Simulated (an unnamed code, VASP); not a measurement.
# What r²SCAN cost for Zn3O

The system is a crystal of composition Zn3O. A run at the r²SCAN level (8 atoms, 8×8×6 k mesh) finished in 2.2 min in the unnamed code, on 1 thread of an Intel Xeon at 2.5 GHz (Skylake/Cascade Lake).

Starting cell: 8 atoms, space group Cmcm, edges of 4.677, 4.677 and 5.498 Å, angles of 90°, 90° and 75.1°, 14.53 Å³ per atom. Relaxation of cell and atoms, computed with VASP 6.6.1. Settings: plane waves to 600 eV with PAW (O, Zn); an 8×8×6 k mesh; no spin polarisation; PBE. Result: relaxed volume 14.58 Å³/atom, no gap.

Another cell: 8 atoms, space group Cmcm, edges of 4.669, 4.669 and 5.541 Å, angles of 90°, 90° and 74.7°, 14.57 Å³ per atom. Single point with forces and stress, run with the unnamed code. Settings: plane waves to 500 eV with PAW; an 8×8×6 k mesh; no spin polarisation. r²SCAN took 2.2 min on 1 thread of an Intel Xeon at 2.5 GHz (Skylake/Cascade Lake). Result: no gap, pressure −4.2 GPa, largest force 0.195 eV/Å.

The r²SCAN run was launched with `dft run input.yaml --threads 1 --pin off --max-ram 2560MiB --backend cpu --events-out ev --progress --plain --runs-dir out`.

Each time is the wall time of a single run on a host shared with other jobs, which makes it rough. The unnamed code was a development build of December 2026, and later builds may differ in speed. The results hold for the settings shown, and need not be converged.
